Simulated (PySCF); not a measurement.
# WOCl3 at 4 levels of theory: results, times and hardware

WOCl3 has 5 atoms, and is taken here with a charge of +1 and with spin multiplicity 1. A run at the PBE0 level (100 basis functions) finished in 4.6 s in PySCF, on 2 threads of an Arm Neoverse V1, building on an earlier run. Every run below took under ten seconds.

Neighbour distances: W–Cl 2.22 Å, W–O 1.68 Å. Single points with forces, computed with PySCF 2.14.0. Settings: W def2-SVP with ECP60, O def2-SVP, Cl def2-SVP (100 functions); density fitting; started from an earlier run. Each run used 2 threads of an Arm Neoverse V1.

| Method | Energy (hartree) | HOMO–LUMO gap (eV) | Wall time |
| --- | --- | --- | --- |
| PBE | −1521.75020 | 3.86 | 4.7 s |
| M06-L | −1522.37340 | 4.17 | 6.5 s |
| r²SCAN | −1522.24992 | 4.20 | 6.5 s |
| PBE0 | −1521.76940 | 5.87 | 4.6 s |

No ratio to PBE is drawn for M06-L, r²SCAN or PBE0, because of a start from an earlier run.

The PBE0 run was launched with `OMP_NUM_THREADS=2 python run.py`.

Each time is the wall time of a single run on a shared host, where other jobs can slow it. Results belong to these settings; their convergence is not shown here.
